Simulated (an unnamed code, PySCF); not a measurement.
# CH6FGeN: results and run times by method

CH6FGeN (SMILES C[NH][GeH2][F]) has 10 atoms, and is taken here as neutral and with spin multiplicity 1. A run at the CCSD(T)/def2-TZVPP level (225 basis functions) needed 2.3 min in the unnamed code, on 4 threads of an Arm Neoverse V1.

Neighbour distances include: Ge–F 1.75 Å, Ge–N 1.81 Å, C–N 1.45 Å, Ge–H 1.53 Å. Single points, run with the unnamed code. Hardware for each run: 4 threads of an Arm Neoverse V1.

| Method | Basis | Energy (hartree) | Correlation energy (hartree) | HOMO–LUMO gap (eV) | Dipole (D) | Wall time | Notes |
| --- | --- | --- | --- | --- | --- | --- | --- |
| LDA | def2-TZVPP (225 functions) | −2268.79245 | – | 5.48 | – | 1.1 s |  |
| revPBE-D4 | def2-TZVPP (225 functions) | −2273.22882 | – | 5.67 | – | 1.6 s |  |
| B97M-V | def2-TZVPP (225 functions) | −2273.00563 | – | 6.21 | – | 7.5 s |  |
| r²SCAN-D4 | def2-TZVPP (225 functions) | −2273.33208 | – | 6.31 | 2.07 | 4.1 s | also forces |
| HSE06-D4 | def2-TZVPP (225 functions) | −2272.96038 | – | 7.10 | – | 2.6 s |  |
| PBE0-D4 | def2-TZVPP (225 functions) | −2272.96987 | – | 7.88 | – | 2.4 s |  |
| r²SCAN0-D4 | def2-TZVPP (225 functions) | −2273.28953 | – | 8.37 | – | 3.8 s |  |
| B2PLYP | def2-TZVPP (225 functions) | −2272.93515 | – | – | – | 4.1 s | 12 frozen orbitals |
| MP2 | def2-QZVPP (440 functions) | −2272.01043 | −1.21429 | – | – | 22 s | 12 frozen orbitals |
| RPA@PBE | def2-TZVPP (225 functions) | −2272.10497 | −1.42655 | – | – | 4.2 s | 12 frozen orbitals |
| CCSD(T) | def2-TZVPP (225 functions) | −2271.70021 | −0.95626 | – | – | 2.3 min | 12 frozen orbitals |

On like hardware and at like settings, B2PLYP/def2-TZVPP took about 3.7 times as long as LDA/def2-TZVPP, RPA@PBE/def2-TZVPP about 3.7 times and CCSD(T)/def2-TZVPP about 120 times. No ratio to LDA/def2-TZVPP is drawn for r²SCAN-D4/def2-TZVPP or MP2/def2-QZVPP, since the runs differ in settings.

Neighbour distances include: Ge–F 1.75 Å, Ge–N 1.81 Å, C–N 1.45 Å, Ge–H 1.53 Å. Single points, computed with PySCF 2.14.0. Each one ran with 1 thread of an Intel Xeon at 2.5 GHz (Skylake/Cascade Lake).

| Method | Basis | Energy (hartree) | Correlation energy (hartree) | HOMO–LUMO gap (eV) | Dipole (D) | Notes |
| --- | --- | --- | --- | --- | --- | --- |
| BP86 | 3-21G (61 functions) | −2262.48719 | – | 5.95 | 1.85 | also forces |
| HF | def2-SVP (104 functions) | −2270.23912 | – | 15.01 | 2.23 | also forces |
| PBE0 | def2-SVP (104 functions) | −2272.46549 | – | 8.20 | 2.08 | also forces |
| CCSD | 3-21G (61 functions) | −2259.98888 | −0.40324 | – | – | 12 frozen orbitals |

The CCSD(T)/def2-TZVPP run was launched with `dft run in.yaml --threads 4 --pin off --events-out ev --progress --plain --max-ram 10444MiB`.

Each time is the wall time of a single run on a shared host, where other jobs can slow it. The unnamed code was a development build of December 2026, and later builds may differ in speed. Unless noted, its times include a search for a lower state from other starts. The results hold for the settings shown, and need not be converged.
